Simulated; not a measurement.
# Zn4S4: results and run times by method

Zn4S4 has 8 atoms, and is taken here as neutral and with spin multiplicity 3, which need not be its ground state. A run at the PBE0-D4/def2-SVP level (196 basis functions) needed 17 s, on 4 threads of an Arm Neoverse V2. Every run below took under a minute.

Neighbour distances: Zn–Zn 3.02 Å, Zn–S 2.17 Å. Single points, computed with an electronic-structure code. Settings: def2-SVP (196 functions); unrestricted; no search from other starts. Hardware for each run: 4 threads of an Arm Neoverse V2.
- PBE-D4 (started from an earlier run): 6.5 s; energy −8707.26432 hartree
- r²SCAN-D4 (started from an earlier run): 21 s; energy −8708.88318 hartree
- PBE0-D4: 17 s; energy −8707.48555 hartree

No ratio to PBE-D4 is drawn for r²SCAN-D4 or PBE0-D4, because of different settings or a start from an earlier run.

The PBE0-D4 run was launched with `dft run in.yaml --threads 4 --pin off --events-out ev --progress --plain --max-ram 4787MiB`.

Times are wall-clock times, each measured once on a host shared with other jobs, which makes it rough. The program was a development build of December 2026, and later builds may differ in speed. The results hold for the settings shown, and need not be converged.
